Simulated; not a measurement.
# How long does CCSD(T) take for C4H3N3S2?

C4H3N3S2 (SMILES N#Cc1nc(CS)ns1) has 12 atoms, and is taken here as neutral and with spin multiplicity 1. A run at the CCSD(T)/def2-SVP level (149 basis functions) took 33 s, on 4 threads of an Arm Neoverse V2.

Neighbour distances include: N–S 1.65 Å, C–S 1.73 to 1.82 Å, C–N 1.16 to 1.36 Å, C–C 1.42 to 1.49 Å. Single points, computed with an electronic-structure code. Each one ran with 4 threads of an Arm Neoverse V2.
- PBE0 (def2-SVPD, 218 functions; also forces): 6.3 s; energy −1113.73545 hartree, HOMO–LUMO gap 4.45 eV, dipole 2.38 D
- MP2 (def2-TZVPP, 343 functions; 17 frozen orbitals): 10 s; energy −1113.28818 hartree, correlation energy −1.55536 hartree
- CCSD(T) (def2-SVP, 149 functions; 17 frozen orbitals): 33 s; energy −1112.43570 hartree, correlation energy −1.35263 hartree

No ratio to PBE0/def2-SVPD is drawn for MP2/def2-TZVPP or CCSD(T)/def2-SVP, since the runs differ in settings.

Another geometry was used too. Neighbour distances include: N–S 1.61 Å, C–S 1.76 to 1.85 Å, C–N 1.15 to 1.34 Å, C–C 1.40 to 1.48 Å. Single point, run with an electronic-structure code. Settings: def2-SVP (149 functions); no search from other starts. r²SCAN-D4 took 1.9 s on 4 threads of an Arm Neoverse V2. Result: energy −1114.11670 hartree.

The CCSD(T)/def2-SVP run was launched with `dft run input.yaml --threads 4 --pin off --max-ram 7830MiB --events-out events.jsonl --progress --plain --runs-dir runs`.

Times are wall-clock times, each measured once on a host shared with other jobs, which makes it rough. The program was a development build of December 2026, and later builds may differ in speed. Unless noted, its times include a search for a lower state from other starts. The results hold for the settings shown, and need not be converged.
